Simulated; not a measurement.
The cost of calculations on Ba7Zr8SiO24

The system is a supercell of composition Ba7Zr8SiO24 with a charge of +1 per cell. A run at the HSE06 level (40 atoms, 1×1×1 shifted k mesh) finished in 14 s, on one NVIDIA GB200 GPU and 8 threads of an Arm Neoverse V2. Every run below took under a minute.

Cell: 40 atoms, edges of 8.362 Å, angles of 90°, 14.62 Å³ per atom. Single point with forces, populations and analysis of states, run with an electronic-structure code. Settings: plane waves to 420 eV with PAW; a 1×1×1 shifted k mesh; spin-polarised; symmetry off. HSE06 took 14 s on one NVIDIA GB200 GPU and 8 threads of an Arm Neoverse V2. Result: gap 3.06 eV, largest force 0.686 eV/Å, net moment 1.00 μB.

The forces show that the atoms are well away from equilibrium.

Starting cell: 40 atoms, edges of 8.362 Å, angles of 90°, 14.62 Å³ per atom. Its atoms' positions may differ from those above. Relaxation of the atoms, computed with an electronic-structure code. Further output: populations. Settings: plane waves to 420 eV with PAW; a 1×1×1 shifted k mesh; spin-polarised; symmetry off. PBEsol took 17 s on one NVIDIA GB200 GPU and 8 threads of an Arm Neoverse V2. Result: gap 1.54 eV, net moment 1.00 μB.

The HSE06 run was launched with:
    dft run in.yaml --threads 8 --pin off --max-ram 118750MiB --runs-dir r --events-out ev --progress --plain --backend cuda --devices 0, --max-vram 170GiB

Each time is the wall time of a single run on a host shared with other jobs, which makes it rough. Other jobs may have used the GPU too. The times of the program are those of a development build of December 2026. With spin, its times can include a search for a lower state. Gaps lie between the cell's highest filled and lowest empty level on the k mesh. The 1×1×1 mesh is coarse, and a denser one would cost more. Some runs may not have reached the lowest state. The results hold for the settings shown, and need not be converged.
